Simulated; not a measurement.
# What r²SCAN and B2GP-PLYP cost for CH6BFGe

CH6BFGe has 10 atoms, and is taken here with a charge of −1 and with spin multiplicity 2. A run at the B2GP-PLYP/aug-cc-pVTZ level (335 basis functions) finished in 25 s, on 4 threads of an AMD EPYC 9R45 (Zen 5). Every run below took under a minute.

Neighbour distances include: B–Ge 2.09 Å, B–F 1.33 Å, B–C 1.56 Å, Ge–H 1.54 Å. Single points, run with an electronic-structure code. Settings: unrestricted. Each run used 4 threads of an AMD EPYC 9R45 (Zen 5).

| Method | Basis | Energy (hartree) | Wall time | Notes |
| --- | --- | --- | --- | --- |
| r²SCAN | def2-SVPD (149 functions) | −2242.95698 | 9.5 s | also forces |
| B2GP-PLYP | aug-cc-pVTZ (335 functions) | −2242.87761 | 25 s | 12 frozen orbitals; density fitting |

No ratio is drawn from the two times, since the runs differ in settings.

The B2GP-PLYP/aug-cc-pVTZ run was launched with `dft run in.yaml --threads 4 --pin off --events-out ev --progress --plain --max-ram 10444MiB`.

Each time is the wall time of a single run on a host shared with other jobs, which makes it rough. The program was a development build of December 2026, and later builds may differ in speed. Unless noted, its times include a search for a lower state from other starts. The results hold for the settings shown, and need not be converged.
